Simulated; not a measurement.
# BSiH5O2ClF at 2 levels of theory: results, times and hardware

BSiH5O2ClF has 11 atoms, and is taken here as neutral and with spin multiplicity 1. A geometry optimisation at the PBE0-D4/6-31G* level (108 basis functions) finished in 98 s, on 2 threads of an Arm Neoverse V1. Every run below took under five minutes.

Neighbour distances at the start include: Si–O 1.68 Å, B–F 1.34 Å, B–O 1.35 to 1.38 Å, Cl–H 1.33 Å. No bond of normal length joins BSiH4O2F and HCl, which come within 2.21 Å. Geometry optimisation, run with an electronic-structure code. Settings: 6-31G* (108 functions). PBE0-D4 took 98 s on 2 threads of an Arm Neoverse V1. Result: energy −1027.43647 hartree, dipole 3.75 D.

Neighbour distances at the start include: Si–O 1.70 Å, B–F 1.34 Å, B–O 1.37 to 1.39 Å, Cl–H 1.34 Å. No bond of normal length joins BSiH4O2F and HCl, which come within 2.21 Å. Geometry optimisation, computed with an electronic-structure code. Settings: 6-31G* (108 functions). PBE-D4 took 28 s on 2 threads of an Intel Xeon Platinum 8559C (Emerald Rapids). Result: energy −1027.35694 hartree, dipole 4.39 D.

The PBE0-D4 run was launched with `dft run input.yaml --threads 2 --pin off --max-ram 3072MiB --backend cpu --events-out ev --progress --plain --runs-dir out`.

Each time is the wall time of a single run on a host shared with other jobs, which makes it rough. The program was a development build of December 2026, and later builds may differ in speed. Unless noted, its times include a search for a lower state from other starts. Results belong to these settings; their convergence is not shown here.
